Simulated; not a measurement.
# C2H8N2 at 2 levels of theory: results, times and hardware

C2H8N2 (SMILES CNCN) has 12 atoms, and is taken here as neutral and with spin multiplicity 3, which need not be its ground state. A run at the ωB97M-V/def2-SVP level (96 basis functions) took 80 s, on 2 threads of an Arm Neoverse V1. Every run below took under five minutes.

Neighbour distances: C–N 1.44 to 1.45 Å, N–H 1.01 Å, C–H 1.09 to 1.10 Å. Single point with forces, computed with an electronic-structure code. Settings: def2-SVP (96 functions); unrestricted. ωB97M-V took 80 s on 2 threads of an Arm Neoverse V1. Result: energy −190.01828 hartree, dipole 3.47 D.

Another geometry was used too. Neighbour distances: C–N 1.80 to 1.82 Å, N–H 1.26 to 1.27 Å. No bond of normal length joins its 6 pieces, which come within 1.36 Å. The geometry need not be a minimum. Single point with forces, run with an electronic-structure code. Settings: def2-TZVPD (220 functions); restricted open-shell. RPBE took 58 s on 2 threads of an Arm Neoverse V1. Result: energy −190.13473 hartree, dipole 0.52 D.

The ωB97M-V/def2-SVP run was launched with `dft run in.yaml --threads 2 --pin off --events-out ev --progress --plain --max-ram 4352MiB`.

Times are wall-clock times, each measured once on a shared host, where other jobs can slow it. The program was a development build of December 2026, and later builds may differ in speed. Unless noted, its times include a search for a lower state from other starts. Results belong to these settings; their convergence is not shown here.
